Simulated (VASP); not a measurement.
# The cost of calculations on Ge11N16

The system is a supercell of composition Ge11N16 with a charge of −4 per cell. A run at the PBE0 level (27 atoms, 1×1×1 k mesh) took 5.2 min in VASP, with 1 MPI rank on an Intel Xeon.

Cell: 27 atoms, edges of 8.131, 8.131 and 6.229 Å, angles of 90°, 90° and 120°, 13.21 Å³ per atom. Single points with forces and stress, run with VASP 6.6.1. Settings: plane waves to 520 eV with PAW (Ge_d, N); a 1×1×1 k mesh; no spin polarisation. Each run used 1 MPI rank on an Intel Xeon.
- PBE: 87 s; largest force 0.078 eV/Å
- PBE0 (PRECFOCK = Fast): 5.2 min; largest force 0.696 eV/Å

At the same numerical settings on the same kind of machine, PBE0 took about 3.6 times as long as PBE. The time of PBE0 includes a first step with PBE, which took 83 s.

Each step of the PBE0 run was launched with `mpirun -np 1 vasp_gam > vasp.out`.

Times are wall-clock times, each measured once on a host shared with other jobs, which makes it rough. The 1×1×1 mesh is coarse, and a denser one would cost more. The results hold for the settings shown, and need not be converged.
